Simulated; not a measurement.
# How long does PBE0 take for C2H7ClSSi?

C2H7ClSSi (SMILES CS[SiH](C)Cl) has 12 atoms, and is taken here as neutral and with spin multiplicity 3, which need not be its ground state. A run at the PBE0/cc-pVTZ level (260 basis functions) needed 15 s, on 4 threads of an Arm Neoverse V1. Every run below took under a minute.

Neighbour distances include: Si–Cl 2.07 Å, Si–S 2.11 Å, C–S 1.82 Å, Si–C 1.85 Å. Single point with forces, computed with an electronic-structure code. Settings: cc-pVTZ (260 functions); restricted open-shell. PBE0 took 15 s on 4 threads of an Arm Neoverse V1. Result: energy −1227.77542 hartree, dipole 1.39 D.

Another geometry was used too. Neighbour distances include: Si–Cl 1.85 Å, Si–S 2.12 Å, C–S 1.95 Å, Si–C 1.80 Å. The geometry need not be a minimum. Single point with forces, computed with an electronic-structure code. Settings: aug-cc-pVDZ (190 functions); restricted open-shell. ωB97X took 13 s on 4 threads of an Arm Neoverse V1. Result: energy −1228.09853 hartree, dipole 1.60 D.

The PBE0/cc-pVTZ run was launched with `dft run in.yaml --threads 4 --pin off --events-out ev --progress --plain --max-ram 10444MiB`.

Each time is the wall time of a single run on a host shared with other jobs, which makes it rough. The times of the program are those of a development build of December 2026. Unless noted, its times include a search for a lower state from other starts. Results belong to these settings; their convergence is not shown here.
